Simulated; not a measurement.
# SiH8: results and run times by method

The system is a crystal of composition SiH8. A relaxation of cell and atoms at the r²SCAN level (9 atoms, 6×6×6 k mesh) finished in 65 s, on 1 thread of an Arm Neoverse V1. Every run below took under five minutes.

Starting cell: 9 atoms, space group I-4m2, edges of 5.490 Å, angles of 118.9°, 118.9° and 91.9°, 13.21 Å³ per atom. Relaxations of cell and atoms, run with an electronic-structure code. Settings: a 6×6×6 k mesh; no spin polarisation.

| Method | Basis | Relaxed volume (Å³/atom) | Gap (eV) | Wall time | Hardware |
| --- | --- | --- | --- | --- | --- |
| PBE | PAW, 420 eV | 16.85 | 7.45 | 44 s | 1 thread, Arm Neoverse V2 |
| r²SCAN | PAW, 500 eV | 13.51 | 8.01 | 65 s | 1 thread, Arm Neoverse V1 |

No ratio is drawn from the two times, since the runs differ in hardware and settings.

The r²SCAN run was launched with `dft run input.yaml --threads 1 --pin off --max-ram 2560MiB --backend cpu --events-out ev --progress --plain --runs-dir out`.

Times are wall-clock times, each measured once on a shared host, where other jobs can slow it. The program was a development build of December 2026, and later builds may differ in speed. Gaps are read on the k mesh, which can miss the band edges. Results belong to these settings; their convergence is not shown here.
